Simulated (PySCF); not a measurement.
# How long does PBE0 take for C2H6BS2?

C2H6BS2 (SMILES [BH2-]1SCCS1) has 11 atoms, and is taken here with a charge of −1 and with spin multiplicity 1. An NMR calculation at the PBE0/pcSseg-1 level (129 basis functions) needed 7.7 s in PySCF, on 1 thread of an Arm Neoverse V2. Every run below took under ten seconds.

Neighbour distances include: C–S 1.82 to 1.83 Å, B–S 1.93 to 1.97 Å, C–C 1.52 Å, C–H 1.10 Å. NMR calculation, computed with PySCF 2.14.0 (with in-house routines). Settings: pcSseg-1 (129 functions); density fitting. PBE0 took 7.7 s on 1 thread of an Arm Neoverse V2. Result: mean C shielding 142.5 ppm, mean H shielding 28.85 ppm, HOMO–LUMO gap 6.19 eV.

The geometry is the same as above. Single point, run with PySCF 2.14.0 (with in-house routines). Settings: ma-def2-SVP (128 functions); density fitting; continuum solvent, dichloromethane. ωB97X-D3(BJ) took 4.3 s on 1 thread of an Arm Neoverse V2. Result: energy −901.01425 hartree, HOMO–LUMO gap 9.58 eV.

Each time is the wall time of a single run on a shared host, where other jobs can slow it. Results belong to these settings; their convergence is not shown here.
